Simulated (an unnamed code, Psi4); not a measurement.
# How long does CCSD(T) take for C2H5AlF2?

C2H5AlF2 (SMILES C[CH2][Al]([F])[F]) has 10 atoms, and is taken here as neutral and with spin multiplicity 1. A run at the CCSD(T)/def2-TZVPP level (236 basis functions) needed 89 s in the unnamed code, on 4 threads of an Arm Neoverse V2.

Neighbour distances: Al–F 1.64 to 1.65 Å, Al–C 1.94 Å, C–C 1.53 Å, C–H 1.09 to 1.10 Å. Single points, run with the unnamed code. Each one ran with 4 threads of an Arm Neoverse V2.

| Method | Basis | Energy (hartree) | Correlation energy (hartree) | HOMO–LUMO gap (eV) | Dipole (D) | Wall time | Notes |
| --- | --- | --- | --- | --- | --- | --- | --- |
| LDA | def2-TZVPP (236 functions) | −518.55158 | – | 5.73 | – | 0.85 s |  |
| BLYP-D4 | def2-TZVPP (236 functions) | −521.58937 | – | 5.74 | – | 1.4 s |  |
| B97M-V | def2-TZVPP (236 functions) | −521.50203 | – | 6.27 | – | 6.5 s |  |
| r²SCAN-D4 | def2-TZVPP (236 functions) | −521.47510 | – | 6.55 | 2.28 | 3.3 s | also forces |
| CAM-B3LYP-D4 | def2-TZVPP (236 functions) | −521.55573 | – | 10.20 | – | 2.2 s |  |
| HSE06-D4 | def2-TZVPP (236 functions) | −521.21097 | – | 7.21 | – | 2.1 s |  |
| PBE0-D4 | def2-TZVPP (236 functions) | −521.23051 | – | 7.99 | – | 1.9 s |  |
| PBE-QIDH | def2-TZVPP (236 functions) | −521.10895 | – | – | – | 3.3 s | 9 frozen orbitals |
| MP2 | def2-QZVPP (448 functions) | −520.76751 | −1.00753 | – | – | 12 s | 9 frozen orbitals |
| RPA@PBE | def2-TZVPP (236 functions) | −521.14869 | −1.46601 | – | – | 3.5 s | 9 frozen orbitals |
| CCSD(T) | def2-TZVPP (236 functions) | −520.72580 | −0.98710 | – | – | 89 s | 9 frozen orbitals |

With matching settings and hardware, PBE-QIDH/def2-TZVPP took about 2.4 times as long as BLYP-D4/def2-TZVPP, RPA@PBE/def2-TZVPP about 2.5 times and CCSD(T)/def2-TZVPP about 63 times. No ratio to BLYP-D4/def2-TZVPP is drawn for r²SCAN-D4/def2-TZVPP or MP2/def2-QZVPP, since the runs differ in settings.

Neighbour distances: Al–F 1.64 to 1.65 Å, Al–C 1.94 Å, C–C 1.53 Å, C–H 1.09 to 1.10 Å. Single points, computed with Psi4 1.11. Settings: density fitting. Each run used 2 threads of an AMD EPYC 9R45 (Zen 5).

| Method | Basis | Energy (hartree) | Correlation energy (hartree) | HOMO–LUMO gap (eV) | Dipole (D) | Notes |
| --- | --- | --- | --- | --- | --- | --- |
| PBE-D4 | def2-TZVPP (236 functions) | −521.19411 | – | 5.83 | 2.31 |  |
| r²SCAN-D4 | def2-TZVPP (236 functions) | −521.47517 | – | 6.55 | 2.27 |  |
| B3LYP-D4 | def2-TZVPP (236 functions) | −521.67188 | – | 7.45 | 2.33 |  |
| MP2 | def2-QZVPP (448 functions) | −520.76709 | −1.00722 | – | – | 9 frozen orbitals; density fitting for correlation |
| CCSD(T) | def2-TZVPP (236 functions) | −520.72635 | −0.98774 | – | – | 9 frozen orbitals; density fitting for correlation |

No ratio to PBE-D4/def2-TZVPP is drawn for the higher levels, since the runs differ in settings.

The CCSD(T)/def2-TZVPP (unnamed code) run was launched with `dft run in.yaml --threads 4 --pin off --events-out ev --progress --plain --max-ram 10444MiB`.

Times are wall-clock times, each measured once on a shared host, where other jobs can slow it. The times of the unnamed code are those of a development build of December 2026. Unless noted, its times include a search for a lower state from other starts. Results belong to these settings; their convergence is not shown here.
